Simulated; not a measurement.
How long does CCSD(T) take for Pd3S2?

Pd3S2 has 5 atoms, and is taken here as neutral and with spin multiplicity 1. A run at the CCSD(T)/def2-SVP level (129 basis functions) finished in 2.5 min, on 4 threads of an Arm Neoverse V2, building on an earlier run. Every run below took under five minutes.

Neighbour distances: Pd–Pd 2.67 Å, Pd–S 2.19 to 2.21 Å. Single points, run with an electronic-structure code. Settings: no search from other starts; core potential; started from an earlier run. Each one ran with 4 threads of an Arm Neoverse V2.

Method     Basis                      Energy (hartree)  Correlation energy (hartree)  HOMO–LUMO gap (eV)  Dipole (D)  Wall time  Notes
PBE-D4     def2-TZVP (194 functions)  −1179.99675       –                             0.47                3.62        4.0 s      also forces
revPBE-D4  def2-TZVP (194 functions)  −1180.31786       –                             0.47                –           3.4 s
r²SCAN-D4  def2-TZVP (194 functions)  −1180.32588       –                             0.54                –           10 s
B3LYP-D4   def2-TZVP (194 functions)  −1180.38645       –                             1.55                –           7.0 s
PBE0-D4    def2-TZVP (194 functions)  −1179.89850       –                             1.85                –           8.5 s
PBE-QIDH   def2-TZVP (194 functions)  −1179.33522       –                             –                   –           12 s       10 frozen orbitals
MP2        def2-TZVP (194 functions)  −1178.12343       −1.99751                      –                   –           28 s       10 frozen orbitals
CCSD(T)    def2-SVP (129 functions)   −1177.25877       −1.50295                      –                   –           2.5 min    10 frozen orbitals

No ratio to PBE-D4/def2-TZVP is drawn for the higher levels, since the runs differ in settings. The T1 diagnostic reaches 0.054, so coupled cluster is less dependable here than usual.

The CCSD(T)/def2-SVP run was launched with:
    dft run in.yaml --threads 4 --pin off --events-out ev --progress --plain --max-ram 4787MiB

Times are wall-clock times, each measured once on a shared host, where other jobs can slow it. The program was a development build of December 2026, and later builds may differ in speed. The results hold for the settings shown, and need not be converged.
